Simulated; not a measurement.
# Ge4H8ClF at 11 levels of theory: results, times and hardware

Ge4H8ClF has 14 atoms, and is taken here as neutral and with spin multiplicity 1. A run at the CCSD(T)/def2-TZVPP level (377 basis functions) took 24 s, on one NVIDIA H100 GPU and 4 threads of an AMD EPYC 7R13 (Zen 3).

Neighbour distances: Ge–Ge 2.43 Å, Ge–Cl 2.19 Å, Ge–F 1.75 Å, Ge–H 1.53 to 1.54 Å. The geometry need not be a minimum. Single points, computed with an electronic-structure code. Hardware for each run: one NVIDIA H100 GPU and 4 threads of an AMD EPYC 7R13 (Zen 3).

| Method | Basis | Energy (hartree) | Correlation energy (hartree) | HOMO–LUMO gap (eV) | Wall time | Notes |
| --- | --- | --- | --- | --- | --- | --- |
| BLYP-D4 | def2-TZVPP (377 functions) | −8873.25402 | – | – | 3.2 s |  |
| PBE-D4 | def2-TZVPP (377 functions) | −8871.48929 | – | – | 3.9 s |  |
| B97M-V | def2-TZVPP (377 functions) | −8871.33234 | – | – | 6.5 s |  |
| r²SCAN-D4 | def2-TZVPP (377 functions) | −8872.93235 | – | – | 4.4 s |  |
| B3LYP-D4 | def2-TZVPP (377 functions) | −8873.26517 | – | – | 2.6 s |  |
| PBE0-D4 | def2-TZVPP (377 functions) | −8871.75001 | – | 6.42 | 6.0 s |  |
| ωB97M-V | def2-TZVPP (377 functions) | −8872.49816 | – | – | 4.6 s |  |
| B2PLYP | def2-TZVPP (377 functions) | −8871.36833 | – | – | 3.0 s | 42 frozen orbitals |
| MP2 | def2-QZVPP (723 functions) | −8867.98988 | −2.57391 | – | 11 s | 42 frozen orbitals |
| RPA@PBE | def2-TZVPP (377 functions) | −8867.42902 | −2.34017 | – | 6.0 s | 42 frozen orbitals |
| CCSD(T) | def2-TZVPP (377 functions) | −8866.80525 | −1.57496 | – | 24 s | 42 frozen orbitals |

No ratio to PBE-D4/def2-TZVPP is drawn for the higher levels, because of different settings or a GPU on a shared host. A busy host probably lengthened the run of PBE-D4/def2-TZVPP.

The CCSD(T)/def2-TZVPP run was launched with `dft run in.yaml --threads 4 --pin off --events-out ev --progress --plain --max-ram 41984MiB --backend cuda --devices 0, --max-vram 37GiB`.

Times are wall-clock times, each measured once on a shared host, where other jobs can slow it. Other jobs may have used the GPU too. The program was a development build of December 2026, and later builds may differ in speed. Unless noted, its times include a search for a lower state from other starts. The results hold for the settings shown, and need not be converged.
